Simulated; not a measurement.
Timings for HfGa63O96: PBEsol and HSE06

The system is a supercell of composition HfGa63O96 with a charge of −1 per cell. A run at the HSE06 level (160 atoms, 1×1×1 shifted k mesh) finished in 2.9 min, on one NVIDIA GB300 GPU and 8 threads of an Arm Neoverse V2.

Cell: 160 atoms, edges of 12.277, 12.189 and 11.621 Å, angles of 90°, 103.7° and 90°, 10.56 Å³ per atom. Single point with forces, populations and analysis of states, computed with an electronic-structure code. Settings: plane waves to 420 eV with PAW; a 1×1×1 shifted k mesh; no spin polarisation; symmetry off. HSE06 took 2.9 min on one NVIDIA GB300 GPU and 8 threads of an Arm Neoverse V2. Result: gap 0.97 eV, largest force 0.188 eV/Å.

At one k point in this cell, the results of HSE06 may be off.

Starting cell: 160 atoms, edges of 12.277, 12.189 and 11.621 Å, angles of 90°, 103.7° and 90°, 10.56 Å³ per atom. Its atoms' positions may differ from those above. Relaxation of the atoms, run with an electronic-structure code. Further output: populations. Settings: plane waves to 420 eV with PAW; a 1×1×1 shifted k mesh; no spin polarisation; symmetry off. PBEsol took 20 s on one NVIDIA GB300 GPU and 8 threads of an Arm Neoverse V2. Result: gap 0.85 eV.

The HSE06 run was launched with:
    dft run in.yaml --threads 8 --pin off --max-ram 118750MiB --runs-dir r --events-out ev --progress --plain --backend cuda --devices 0,

Each time is the wall time of a single run on a host shared with other jobs, which makes it rough. Other jobs may have used the GPU too. The program was a development build of December 2026, and later builds may differ in speed. Gaps lie between the cell's highest filled and lowest empty level on the k mesh. Results belong to these settings; their convergence is not shown here.
